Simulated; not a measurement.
# How long does CCSD(T) take for Si9H14S?

Si9H14S has 24 atoms, and is taken here as neutral and with spin multiplicity 1. A run at the CCSD(T)/def2-TZVPP level needed 7.9 min, on one NVIDIA H100 GPU and 4 threads of an AMD EPYC 7R13 (Zen 3). Every run below took under ten minutes.

Neighbour distances: Si–S 2.44 Å, Si–Si 2.32 to 2.38 Å, S–H 1.36 Å, Si–H 1.50 Å. Single points, computed with an electronic-structure code. Settings: def2-TZVPP. Hardware for each run: one NVIDIA H100 GPU and 4 threads of an AMD EPYC 7R13 (Zen 3).

| Method | Energy (hartree) | Dipole (D) | Wall time | Notes |
| --- | --- | --- | --- | --- |
| LDA | −3000.31704 | 5.42 | 4.2 s | also forces |
| PBE-D4 | −3010.69858 | 5.56 | 4.3 s | also forces |
| B97M-V | −3011.42061 | 5.99 | 6.8 s | also forces |
| r²SCAN-D4 | −3011.92006 | 5.77 | 5.2 s | also forces |
| B3LYP-D4 | −3012.42242 | 5.81 | 5.4 s | also forces |
| PBE0-D4 | −3010.98397 | 5.79 | 5.4 s | also forces |
| ωB97M-V | −3011.91728 | 5.93 | 7.4 s | also forces |
| B2PLYP | −3010.91494 | – | 5.7 s |  |
| MP2 | −3007.43434 | – | 5.7 s |  |
| CCSD(T) | −3007.65519 | – | 7.9 min |  |

No ratio to PBE-D4 is drawn for the higher levels, because of different settings or a GPU on a shared host.

Times are wall-clock times, each measured once on a shared host, where other jobs can slow it. Other jobs may have used the GPU too. The program was a development build of December 2026, and later builds may differ in speed. Unless noted, its times include a search for a lower state from other starts. Results belong to these settings; their convergence is not shown here.
